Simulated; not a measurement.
The cost of calculations on BNH4OBrF

BNH4OBrF has 9 atoms, and is taken here as neutral and with spin multiplicity 1. A geometry optimisation at the CAM-B3LYP/def2-SVP level (108 basis functions) finished in 27 s, on 4 threads of an Arm Neoverse V1. Every run below took under a minute.

Neighbour distances at the start include: B–F 1.33 Å, B–O 1.35 Å, B–N 1.48 Å, Br–H 1.50 Å. No bond of normal length joins BNH3OF and HBr, which come within 2.25 Å. Geometry optimisation, computed with an electronic-structure code. Settings: def2-SVP (108 functions). CAM-B3LYP took 27 s on 4 threads of an Arm Neoverse V1. Result: energy −2830.93439 hartree, dipole 2.93 D.

Neighbour distances at the start include: B–F 1.35 Å, B–O 1.37 Å, B–N 1.41 Å, Br–H 1.50 Å. No bond of normal length joins BNH3OF and HBr, which come within 2.12 Å. Geometry optimisation, computed with an electronic-structure code. Settings: def2-SVP (108 functions). PBE took 25 s on 4 threads of an Intel Xeon Platinum 8488C (Sapphire Rapids). Result: energy −2830.22123 hartree, dipole 1.50 D.

The CAM-B3LYP run was launched with:
    dft run input.yaml --threads 4 --pin off --max-ram 5120MiB --backend cpu --events-out ev --progress --plain --runs-dir out

Times are wall-clock times, each measured once on a shared host, where other jobs can slow it. The program was a development build of December 2026, and later builds may differ in speed. Unless noted, its times include a search for a lower state from other starts. The results hold for the settings shown, and need not be converged.
